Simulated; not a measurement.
# CH7AlB2: results and run times by method

CH7AlB2 (SMILES B[B](C)[AlH2]) has 11 atoms, and is taken here as neutral and with spin multiplicity 1. A run at the CCSD(T)/def2-TZVPP level (233 basis functions) needed 39 s, on 8 threads of an Arm Neoverse N1.

Neighbour distances include: Al–B 2.14 Å, B–C 1.63 Å, B–B 1.73 Å, Al–H 1.47 to 1.67 Å. The geometry need not be a minimum. Single points, computed with an electronic-structure code. Settings: def2-TZVPP (233 functions). Hardware for each run: 8 threads of an Arm Neoverse N1.

| Method | Energy (hartree) | Correlation energy (hartree) | HOMO–LUMO gap (eV) | Dipole (D) | Wall time | Notes |
| --- | --- | --- | --- | --- | --- | --- |
| PBE-D4 | −334.05310 | – | – | 0.69 | 1.9 s | also forces |
| r²SCAN-D4 | −334.24544 | – | – | 0.62 | 3.3 s | also forces |
| B3LYP-D4 | −334.39452 | – | – | 0.56 | 2.5 s | also forces |
| PBE0-D4 | −334.09849 | – | 4.23 | 0.61 | 2.7 s | also forces |
| ωB97M-V | −334.25380 | – | – | 0.54 | 7.5 s | also forces |
| CCSD(T) | −333.66552 | −0.53790 | – | – | 39 s | 8 frozen orbitals |

With matching settings and hardware, r²SCAN-D4 took about 1.8 times as long as PBE-D4, and ωB97M-V about 4.1 times. No ratio to PBE-D4 is drawn for CCSD(T), since the runs differ in settings.

The CCSD(T) run was launched with `dft run in.yaml --threads 8 --pin off --events-out ev --progress --plain --max-ram 10444MiB`.

Times are wall-clock times, each measured once on a host shared with other jobs, which makes it rough. The program was a development build of December 2026, and later builds may differ in speed. Unless noted, its times include a search for a lower state from other starts. Results belong to these settings; their convergence is not shown here.
